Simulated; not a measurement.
# The cost of calculations on CH3AlMgN

CH3AlMgN (SMILES C#[N+][AlH2-][Mg]) has 7 atoms, and is taken here as neutral and with spin multiplicity 2. A run at the r²SCAN-D4/def2-SVP level (79 basis functions) finished in 11 s, on 1 thread of an Arm Neoverse N1. Every run below took under a minute.

Neighbour distances include: Mg–Al 2.49 Å, Al–N 1.83 Å, C–N 1.23 Å, Al–H 1.59 to 1.60 Å. Single points, run with an electronic-structure code. Settings: unrestricted. Each run used 1 thread of an Arm Neoverse N1.
- r²SCAN-D4 (def2-SVP, 79 functions; no search from other starts): 11 s; energy −536.74755 hartree
- HF (STO-3G, 31 functions): 1.1 s; energy −528.87596 hartree

No cost ratio is given, since the runs differ in settings. ⟨S²⟩ of the unrestricted determinant reaches 0.91, against 0.75 for a pure spin state.

The r²SCAN-D4/def2-SVP run was launched with `dft run input.yaml --threads 1 --pin off --max-ram 2610MiB --events-out events.jsonl --progress --plain --runs-dir runs`.

Each time is the wall time of a single run on a host shared with other jobs, which makes it rough. The program was a development build of December 2026, and later builds may differ in speed. Unless noted, its times include a search for a lower state from other starts. The results hold for the settings shown, and need not be converged.
